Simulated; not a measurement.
# Timings for Cs4H4: PBE, CCSD(T) and more

Cs4H4 has 8 atoms, and is taken here as neutral and with spin multiplicity 1. A run at the CCSD(T)/def2-TZVP level (140 basis functions) needed 43 s, on 4 threads of an Arm Neoverse V1, building on an earlier run. Every run below took under a minute.

Neighbour distances: Cs–Cs 3.95 to 5.54 Å, Cs–H 2.68 to 3.23 Å. Single points, run with an electronic-structure code. Settings: def2-TZVP (140 functions); no search from other starts; core potential; started from an earlier run. Each run used 4 threads of an Arm Neoverse V1.

| Method | Energy (hartree) | Correlation energy (hartree) | HOMO–LUMO gap (eV) | Wall time | Notes |
| --- | --- | --- | --- | --- | --- |
| LDA | −82.63418 | – | 1.94 | 1.7 s |  |
| PBE-D4 | −82.98555 | – | 1.84 | 3.5 s |  |
| r²SCAN-D4 | −82.99743 | – | 2.39 | 6.5 s |  |
| HSE06-D4 | −82.95120 | – | 2.51 | 4.9 s |  |
| r²SCANh-D4 | −82.96909 | – | 2.84 | 8.5 s |  |
| ωB97X-V | −82.91994 | – | 6.13 | 17 s |  |
| RPA@PBE | −82.45900 | −0.82351 | – | 6.5 s | no frozen orbitals |
| CCSD(T) | −82.21112 | −0.54617 | – | 43 s | no frozen orbitals |

No ratio to PBE-D4 is drawn for the higher levels, because of a start from an earlier run.

The CCSD(T) run was launched with `dft run in.yaml --threads 4 --pin off --events-out ev --progress --plain --max-ram 3916MiB`.

Times are wall-clock times, each measured once on a shared host, where other jobs can slow it. The program was a development build of December 2026, and later builds may differ in speed. The results hold for the settings shown, and need not be converged.
